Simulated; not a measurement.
# CH5F2N2: results and run times by method

CH5F2N2 (SMILES NC([NH3+])(F)F) has 10 atoms, and is taken here with a charge of +1 and with spin multiplicity 1. A run at the CCSD(T)/def2-SVP level (95 basis functions) took 7.5 s, on 2 threads of an Arm Neoverse V1. Every run below took under ten seconds.

Neighbour distances: C–F 1.33 Å, C–N 1.37 to 1.59 Å, N–H 1.02 to 1.03 Å. Single points, computed with an electronic-structure code. Each run used 2 threads of an Arm Neoverse V1.
- PBE0 (def2-TZVPD, 236 functions; also forces): 6.6 s; energy −349.84860 hartree, HOMO–LUMO gap 8.92 eV
- MP2 (def2-TZVPP, 225 functions; 5 frozen orbitals): 4.2 s; energy −349.55932 hartree, correlation energy −1.08197 hartree
- CCSD(T) (def2-SVP, 95 functions; 5 frozen orbitals): 7.5 s; energy −348.94931 hartree, correlation energy −0.89639 hartree

No ratio to PBE0/def2-TZVPD is drawn for MP2/def2-TZVPP or CCSD(T)/def2-SVP, since the runs differ in settings.

Another geometry was used too. Neighbour distances: C–F 1.33 Å, C–N 1.35 to 1.63 Å, N–H 1.01 to 1.03 Å. Single point, computed with an electronic-structure code. Settings: def2-SVP (95 functions); no search from other starts. r²SCAN-D4 took 1.6 s on 2 threads of an Arm Neoverse V1. Result: energy −349.62540 hartree.

The CCSD(T)/def2-SVP run was launched with `dft run input.yaml --threads 2 --pin off --max-ram 4350MiB --events-out events.jsonl --progress --plain --runs-dir runs`.

Each time is the wall time of a single run on a host shared with other jobs, which makes it rough. The program was a development build of December 2026, and later builds may differ in speed. Unless noted, its times include a search for a lower state from other starts. Results belong to these settings; their convergence is not shown here.
